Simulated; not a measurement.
The cost of calculations on BGeAsH6O

BGeAsH6O (SMILES O[BH][GeH2][AsH2]) has 10 atoms, and is taken here as neutral and with spin multiplicity 1. A run at the CCSD(T)/def2-SVP level (122 basis functions) finished in 57 s, on 2 threads of an AMD EPYC (Zen 3).

Neighbour distances include: Ge–As 2.45 Å, B–Ge 2.06 Å, B–O 1.35 Å, As–H 1.53 Å. Single points, computed with an electronic-structure code. Each run used 2 threads of an AMD EPYC (Zen 3).

Method   Basis                       Energy (hartree)  Correlation energy (hartree)  Wall time  Notes
MP2      def2-TZVPP (242 functions)  −4413.57010       −0.87672                      22 s       20 frozen orbitals
CCSD(T)  def2-SVP (122 functions)    −4412.82648       −0.79891                      57 s       20 frozen orbitals

No cost ratio is given, since the runs differ in settings.

Another geometry was used too. Neighbour distances include: Ge–As 2.40 Å, B–Ge 2.03 Å, B–O 1.33 Å, As–H 1.50 to 1.51 Å. Single point, run with an electronic-structure code. Settings: def2-SVP (122 functions); no search from other starts. r²SCAN-D4 took 8.1 s on 2 threads of an AMD EPYC (Zen 3). Result: energy −4415.91638 hartree.

The CCSD(T)/def2-SVP run was launched with:
    dft run input.yaml --threads 2 --pin off --max-ram 4350MiB --events-out events.jsonl --progress --plain --runs-dir runs

Each time is the wall time of a single run on a host shared with other jobs, which makes it rough. The times of the program are those of a development build of December 2026. Unless noted, its times include a search for a lower state from other starts. The results hold for the settings shown, and need not be converged.
